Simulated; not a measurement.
# How long does HSE06 take for Mg5Cd11O16?

The system is a periodic cell of composition Mg5Cd11O16. A run at the HSE06+SOC level (128 atoms, 1×1×1 k mesh) finished in 18 min, on one NVIDIA GB300 GPU and 8 threads of an Arm Neoverse V2.

Cell: 128 atoms, space group P1, edges of 12.915 Å, angles of 60°, 11.90 Å³ per atom. Single point with forces, populations and analysis of states, run with an electronic-structure code. Settings: plane waves to 420 eV with PAW; a 1×1×1 k mesh; noncollinear spin. HSE06+SOC took 18 min on one NVIDIA GB300 GPU and 8 threads of an Arm Neoverse V2. Result: gap 1.54 eV, largest force 0.157 eV/Å.

Starting cell: 128 atoms, space group P1, edges of 12.849 Å, angles of 60°, 11.72 Å³ per atom. Relaxation of the atoms and part of the cell, run with an electronic-structure code. Further output: populations. Settings: plane waves to 420 eV with PAW; a 1×1×1 shifted k mesh; no spin polarisation. PBEsol took 15 s on one NVIDIA GB300 GPU and 8 threads of an Arm Neoverse V2. Result: relaxed volume 11.90 Å³/atom, gap 1.46 eV.

The HSE06+SOC run was launched with `dft run in.yaml --threads 8 --pin off --max-ram 118750MiB --runs-dir r --events-out ev --progress --plain --backend cuda --devices 0,`.

Each time is the wall time of a single run on a host shared with other jobs, which makes it rough. Other jobs may have used the GPU too. The program was a development build of December 2026, and later builds may differ in speed. With spin, its times can include a search for a lower state. Gaps are read on the k mesh, which can miss the band edges. Results belong to these settings; their convergence is not shown here.
